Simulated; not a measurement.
# B4N3H7S: results and run times by method

B4N3H7S (SMILES BB1NBNB(S)N1) has 15 atoms, and is taken here as neutral and with spin multiplicity 1. A run at the CCSD(T)/def2-SVP level (151 basis functions) took 3.1 min, on 2 threads of an AMD EPYC (Zen 3). Every run below took under five minutes.

Neighbour distances include: B–S 1.83 Å, B–N 1.43 to 1.44 Å, B–B 1.70 Å, S–H 1.35 Å. Single points, computed with an electronic-structure code. Hardware for each run: 2 threads of an AMD EPYC (Zen 3).

| Method | Basis | Energy (hartree) | Correlation energy (hartree) | Wall time | Notes |
| --- | --- | --- | --- | --- | --- |
| MP2 | def2-TZVPP (357 functions) | −665.23523 | −1.16625 | 75 s | 12 frozen orbitals |
| CCSD(T) | def2-SVP (151 functions) | −664.67936 | −1.04143 | 3.1 min | 12 frozen orbitals |

No cost ratio is given, since the runs differ in settings.

Another geometry was used too. Neighbour distances include: B–S 1.83 Å, B–N 1.41 to 1.43 Å, B–B 1.66 Å, S–H 1.33 Å. Single point, computed with an electronic-structure code. Settings: def2-SVP (151 functions); no search from other starts. r²SCAN-D4 took 9.0 s on 2 threads of an AMD EPYC (Zen 3). Result: energy −665.79781 hartree, HOMO–LUMO gap 3.59 eV.

The CCSD(T)/def2-SVP run was launched with `dft run input.yaml --threads 2 --pin off --max-ram 5220MiB --events-out events.jsonl --progress --plain --runs-dir runs`.

Each time is the wall time of a single run on a shared host, where other jobs can slow it. The program was a development build of December 2026, and later builds may differ in speed. Unless noted, its times include a search for a lower state from other starts. Results belong to these settings; their convergence is not shown here.
